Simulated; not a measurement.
# The cost of calculations on CH4BMg

CH4BMg has 7 atoms, and is taken here as neutral and with spin multiplicity 2. A run at the CCSD(T)/def2-TZVPP level (150 basis functions) finished in 65 s, on 2 threads of an Intel Xeon Platinum 8488C (Sapphire Rapids). Every run below took under five minutes.

Neighbour distances: Mg–C 2.06 Å, Mg–B 2.28 Å, C–H 1.09 Å, B–H 1.20 Å. Single points, computed with an electronic-structure code. Settings: def2-TZVPP (150 functions); unrestricted. Each run used 2 threads of an Intel Xeon Platinum 8488C (Sapphire Rapids).
- PBE-D4: 4.0 s; energy −265.09331 hartree
- r²SCAN-D4: 8.0 s; energy −265.25318 hartree
- B3LYP-D4: 3.0 s; energy −265.36522 hartree
- PBE0-D4: 3.4 s; energy −265.12988 hartree
- ωB97M-V: 6.5 s; energy −265.26751 hartree
- CCSD(T) (3 frozen orbitals): 65 s; energy −264.90467 hartree, correlation energy −0.50185 hartree

No ratio to PBE-D4 is drawn for the higher levels, because of different settings or searches for a lower state.

The CCSD(T) run was launched with `dft run in.yaml --threads 2 --pin off --events-out ev --progress --plain --max-ram 4352MiB`.

Times are wall-clock times, each measured once on a shared host, where other jobs can slow it. The times of the program are those of a development build of December 2026. Unless noted, its times include a search for a lower state from other starts. Results belong to these settings; their convergence is not shown here.
